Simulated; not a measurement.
# C3F6NO4S2 at 3 levels of theory: results, times and hardware

C3F6NO4S2 has 16 atoms, and is taken here as neutral and with spin multiplicity 2. A run at the PBE0-D4/def2-SVP level (232 basis functions) needed 10 s, on 6 threads of an Intel Xeon 6975P-C (Granite Rapids). Every run below took under a minute.

Neighbour distances include: S–O 1.46 to 1.47 Å, N–S 1.62 Å, C–S 1.88 Å, C–F 1.34 to 1.36 Å. Single points, computed with an electronic-structure code. Settings: def2-SVP (232 functions); unrestricted; no search from other starts. Each run used 6 threads of an Intel Xeon 6975P-C (Granite Rapids).

| Method | Energy (hartree) | Wall time | Notes |
| --- | --- | --- | --- |
| PBE-D4 | −1862.73176 | 6.0 s | started from an earlier run |
| PBE0-D4 | −1862.72458 | 10 s |  |

No ratio is drawn from the two times, since the runs differ in settings.

The starting geometry is the same as above. Geometry optimisation, run with an electronic-structure code. Settings: def2-SVP (232 functions); unrestricted; no search from other starts. r²SCAN-D4 took 35 s on 6 threads of an Intel Xeon 6975P-C (Granite Rapids). Result: energy −1863.56852 hartree, dipole 2.48 D.

The PBE0-D4 run was launched with `dft run in.yaml --threads 6 --pin off --events-out ev --progress --plain --max-ram 7833MiB`.

Each time is the wall time of a single run on a host shared with other jobs, which makes it rough. The times of the program are those of a development build of December 2026. The results hold for the settings shown, and need not be converged.
